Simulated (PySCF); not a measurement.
# What BLYP and PBE0 cost for C4H3F3

C4H3F3 has 10 atoms, and is taken here with a charge of −1 and with spin multiplicity 4, which need not be its ground state. A run at the PBE0-D3(BJ)/ma-def2-TZVP level (263 basis functions) needed 80 s in PySCF, on 1 thread of an Intel Xeon at 2.5 GHz.

Neighbour distances: C–F 1.35 to 1.36 Å, C–C 1.34 to 1.45 Å, C–H 1.07 to 1.09 Å. Single points, computed with PySCF 2.14.0 (with in-house routines). Settings: unrestricted; density fitting. Each one ran with 1 thread of an Intel Xeon at 2.5 GHz.
- BLYP-D3(BJ) (def2-SV(P), 104 functions): 42 s; energy −453.09722 hartree
- PBE0-D3(BJ) (ma-def2-TZVP, 263 functions): 80 s; energy −453.33342 hartree

No cost ratio is given, since the runs differ in settings. The highest filled level lies above zero in at least one run, where the extra charge is then held only by the finite basis.

Each time is the wall time of a single run on a shared host, where other jobs can slow it. Results belong to these settings; their convergence is not shown here.
